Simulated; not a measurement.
# The cost of calculations on Si2H3Br

Si2H3Br has 6 atoms, and is taken here as neutral and with spin multiplicity 1. A run at the CCSD(T)/def2-TZVPP level (174 basis functions) needed 51 s, on 2 threads of an Arm Neoverse V2. Every run below took under a minute.

Neighbour distances: Si–Br 2.26 to 2.65 Å, Br–H 1.55 Å, Si–H 1.52 Å. Single points, computed with an electronic-structure code. Settings: def2-TZVPP (174 functions). Hardware for each run: 2 threads of an Arm Neoverse V2.
- PBE-D4: 3.4 s; energy −3154.06886 hartree
- r²SCAN-D4: 5.5 s; energy −3154.66543 hartree
- B3LYP-D4: 3.5 s; energy −3154.82538 hartree
- PBE0-D4: 3.7 s; energy −3154.19938 hartree, HOMO–LUMO gap 1.94 eV
- ωB97M-V: 15 s; energy −3154.54576 hartree
- CCSD(T) (19 frozen orbitals): 51 s; energy −3152.39101 hartree, correlation energy −0.58740 hartree

With matching settings and hardware, r²SCAN-D4 took about 1.6 times as long as PBE-D4, ωB97M-V about 4.4 times and CCSD(T) about 15 times.

The CCSD(T) run was launched with `dft run in.yaml --threads 2 --pin off --events-out ev --progress --plain --max-ram 4352MiB`.

Times are wall-clock times, each measured once on a shared host, where other jobs can slow it. The times of the program are those of a development build of December 2026. Unless noted, its times include a search for a lower state from other starts. The results hold for the settings shown, and need not be converged.
